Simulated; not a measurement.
# Timings for C2H2N2O2Sn: BLYP, CCSD(T) and more

C2H2N2O2Sn (SMILES O=C=[N][SnH2][N]=C=O) has 9 atoms, and is taken here as neutral and with spin multiplicity 1. A run at the CCSD(T)/def2-TZVPP level (264 basis functions) needed 6.9 min, on 4 threads of an Arm Neoverse V2. Every run below took under ten minutes.

Neighbour distances: Sn–N 2.01 Å, C–O 1.16 to 1.17 Å, C–N 1.20 Å, Sn–H 1.69 Å. Single points, run with an electronic-structure code. Settings: core potential. Hardware for each run: 4 threads of an Arm Neoverse V2.

| Method | Basis | Energy (hartree) | Correlation energy (hartree) | HOMO–LUMO gap (eV) | Dipole (D) | Wall time | Notes |
| --- | --- | --- | --- | --- | --- | --- | --- |
| BLYP-D4 | def2-TZVPP (264 functions) | −551.75952 | – | 5.11 | – | 2.3 s |  |
| revPBE-D4 | def2-TZVPP (264 functions) | −551.82707 | – | 5.21 | – | 2.1 s |  |
| B97M-V | def2-TZVPP (264 functions) | −551.79759 | – | 5.83 | – | 8.0 s |  |
| r²SCAN-D4 | def2-TZVPP (264 functions) | −551.76340 | – | 5.80 | 4.11 | 5.5 s | also forces |
| CAM-B3LYP-D4 | def2-TZVPP (264 functions) | −551.70601 | – | 9.86 | – | 4.0 s |  |
| HSE06-D4 | def2-TZVPP (264 functions) | −551.46743 | – | 6.75 | – | 3.7 s |  |
| PBE0-D4 | def2-TZVPP (264 functions) | −551.48493 | – | 7.53 | – | 3.1 s |  |
| PBE-QIDH | def2-TZVPP (264 functions) | −551.22697 | – | – | – | 7.0 s | 10 frozen orbitals |
| MP2 | def2-QZVPP (484 functions) | −550.83050 | −1.74216 | – | – | 19 s | 10 frozen orbitals |
| RPA@PBE | def2-TZVPP (264 functions) | −551.13118 | −2.15755 | – | – | 6.5 s | 10 frozen orbitals |
| CCSD(T) | def2-TZVPP (264 functions) | −550.57504 | −1.50320 | – | – | 6.9 min | 10 frozen orbitals |

On like hardware and at like settings, PBE-QIDH/def2-TZVPP took about 3.0 times as long as BLYP-D4/def2-TZVPP, RPA@PBE/def2-TZVPP about 2.8 times and CCSD(T)/def2-TZVPP about 180 times. No ratio to BLYP-D4/def2-TZVPP is drawn for r²SCAN-D4/def2-TZVPP or MP2/def2-QZVPP, since the runs differ in settings.

The CCSD(T)/def2-TZVPP run was launched with `dft run in.yaml --threads 4 --pin off --events-out ev --progress --plain --max-ram 11315MiB`.

Times are wall-clock times, each measured once on a shared host, where other jobs can slow it. The times of the program are those of a development build of December 2026. Unless noted, its times include a search for a lower state from other starts. Results belong to these settings; their convergence is not shown here.
